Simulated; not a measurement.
# What PBE and r²SCAN cost for TaHCl2

The system is a periodic cell of composition TaHCl2. A run at the r²SCAN level (8 atoms, 8×6×4 k mesh) took 11 min, on 1 thread of an Arm Neoverse N1.

Cell: 8 atoms, space group P-1, edges of 4.912, 4.906 and 7.853 Å, angles of 87.8°, 73.3° and 81.6°, 22.42 Å³ per atom. Single points with forces, stress, bands on a path, DOS, Bader charges, populations and fields on a grid, run with an electronic-structure code. Settings: an 8×6×4 k mesh; no spin polarisation. Hardware for each run: 1 thread of an Arm Neoverse N1.
- PBE (plane waves to 420 eV with PAW): 6.6 min; no gap, pressure 0.0 GPa, largest force 0.008 eV/Å
- r²SCAN (plane waves to 500 eV with PAW): 11 min; no gap, pressure −1.2 GPa, largest force 0.540 eV/Å

No cost ratio is given, since the runs differ in settings.

The r²SCAN run was launched with `dft run input.yaml --threads 1 --pin off --max-ram 2560MiB --backend cpu --events-out ev --progress --plain --runs-dir out`.

Each time is the wall time of a single run on a shared host, where other jobs can slow it. The times of the program are those of a development build of December 2026. Results belong to these settings; their convergence is not shown here.
